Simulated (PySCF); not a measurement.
# Timings for C3H5AlF: BLYP, CCSD(T) and more

C3H5AlF (SMILES CC#[C][AlH2-][F]) has 10 atoms, and is taken here with a charge of −1 and with spin multiplicity 1. A run at the CCSD(T)/def2-SVP level (99 basis functions) took 53 s in PySCF, on 1 thread of an Intel Xeon at 2.7 GHz. Every run below took under a minute.

Neighbour distances include: Al–F 1.70 Å, Al–C 2.01 Å, C–C 1.21 to 1.46 Å, Al–H 1.60 Å. Single points, run with PySCF 2.14.0. Each run used 1 thread of an Intel Xeon at 2.7 GHz.
- BLYP (6-31G*, 84 functions; also forces): 38 s; energy −459.56373 hartree, HOMO–LUMO gap 5.20 eV
- HF (def2-SVP, 99 functions; also forces): 7.8 s; energy −457.69447 hartree, HOMO–LUMO gap 13.14 eV
- B3LYP (6-31G*, 84 functions; also forces): 37 s; energy −459.66755 hartree, HOMO–LUMO gap 6.91 eV
- PBE0 (def2-SVP, 99 functions; also forces): 39 s; energy −459.06882 hartree, HOMO–LUMO gap 7.31 eV
- CCSD(T) (def2-SVP, 99 functions; 9 frozen orbitals): 53 s; energy −458.40992 hartree, correlation energy −0.71545 hartree

With matching settings and hardware, B3LYP/6-31G* took about as long as BLYP/6-31G*. No ratio to BLYP/6-31G* is drawn for PBE0/def2-SVP or CCSD(T)/def2-SVP, since the runs differ in settings.

The CCSD(T)/def2-SVP run was launched with `OMP_NUM_THREADS=1 python input.py`.

Times are wall-clock times, each measured once on a shared host, where other jobs can slow it. Results belong to these settings; their convergence is not shown here.
